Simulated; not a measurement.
# Timings for ZnH2SF: r²SCAN and ωB97X-V

ZnH2SF (SMILES [F][Zn][SH2+]) has 5 atoms, and is taken here with a charge of +1 and with spin multiplicity 1. A geometry optimisation at the ωB97X-V/def2-TZVP level (128 basis functions) needed 81 s, on 1 thread of an Arm Neoverse V1. Every run below took under five minutes.

Neighbour distances at the start: Zn–S 2.33 Å, Zn–F 1.72 Å, S–H 1.37 Å. Geometry optimisation, run with an electronic-structure code. Settings: def2-TZVP (128 functions). ωB97X-V took 81 s on 1 thread of an Arm Neoverse V1. Result: energy −2278.17739 hartree.

Neighbour distances at the start: Zn–S 2.46 Å, Zn–F 1.68 Å, S–H 1.35 Å. Geometry optimisation, run with an electronic-structure code. Settings: def2-SVP (73 functions). r²SCAN-D4 took 11 s on 1 thread of an AMD EPYC 9R45 (Zen 5). Result: energy −2277.83247 hartree.

The ωB97X-V/def2-TZVP run was launched with `dft run input.yaml --threads 1 --pin off --max-ram 2560MiB --backend cpu --events-out ev --progress --plain --runs-dir out`.

Times are wall-clock times, each measured once on a shared host, where other jobs can slow it. The program was a development build of December 2026, and later builds may differ in speed. Unless noted, its times include a search for a lower state from other starts. The results hold for the settings shown, and need not be converged.
